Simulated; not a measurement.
# The cost of calculations on C2H4BrCl

C2H4BrCl (SMILES Br.C=CCl) has 8 atoms, and is taken here as neutral and with spin multiplicity 1. A run at the r²SCAN-D4/def2-SVP level (98 basis functions) finished in 3.3 s, on 1 thread of an Arm Neoverse V1. Every run below took under ten seconds.

Neighbour distances: C–Cl 1.73 Å, C–C 1.32 Å, Br–H 1.41 Å, C–H 1.08 Å. No bond of normal length joins C2H3Cl and HBr, which come within 2.30 Å. Single points, run with an electronic-structure code. Each one ran with 1 thread of an Arm Neoverse V1.

| Method | Basis | Energy (hartree) | Wall time | Notes |
| --- | --- | --- | --- | --- |
| r²SCAN-D4 | def2-SVP (98 functions) | −3112.34344 | 3.3 s | no search from other starts |
| HF | STO-3G (41 functions) | −3076.30463 | 0.30 s |  |

No cost ratio is given, since the runs differ in settings.

The r²SCAN-D4/def2-SVP run was launched with `dft run input.yaml --threads 1 --pin off --max-ram 2610MiB --events-out events.jsonl --progress --plain --runs-dir runs`.

Times are wall-clock times, each measured once on a host shared with other jobs, which makes it rough. The times of the program are those of a development build of December 2026. Unless noted, its times include a search for a lower state from other starts. Results belong to these settings; their convergence is not shown here.
